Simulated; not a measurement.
# The cost of calculations on CHB2N

CHB2N (SMILES B=BC#N) has 5 atoms, and is taken here as neutral and with spin multiplicity 1. A run at the CCSD(T)/def2-TZVPP level (138 basis functions) took 21 s, on 2 threads of an Arm Neoverse V1.

Neighbour distances: C–N 1.16 Å, B–C 1.46 Å, B–B 1.52 Å, B–H 1.17 Å. The geometry need not be a minimum. Single points, run with an electronic-structure code. Settings: def2-TZVPP (138 functions). Each one ran with 2 threads of an Arm Neoverse V1.
- PBE-D4: 13 s; energy −142.85602 hartree
- r²SCAN-D4: 20 s; energy −142.95703 hartree
- B3LYP-D4: 18 s; energy −143.06616 hartree
- PBE0-D4: 7.5 s; energy −142.86047 hartree, HOMO–LUMO gap 1.68 eV
- ωB97M-V: 61 s; energy −142.99911 hartree
- CCSD(T) (4 frozen orbitals): 21 s; energy −142.72091 hartree, correlation energy −0.54709 hartree

On like hardware and at like settings, r²SCAN-D4 took about 1.6 times as long as PBE-D4, ωB97M-V about 4.9 times and CCSD(T) about 1.6 times.

The CCSD(T) run was launched with `dft run in.yaml --threads 2 --pin off --events-out ev --progress --plain --max-ram 4352MiB`.

Each time is the wall time of a single run on a host shared with other jobs, which makes it rough. The times of the program are those of a development build of December 2026. Unless noted, its times include a search for a lower state from other starts. Results belong to these settings; their convergence is not shown here.
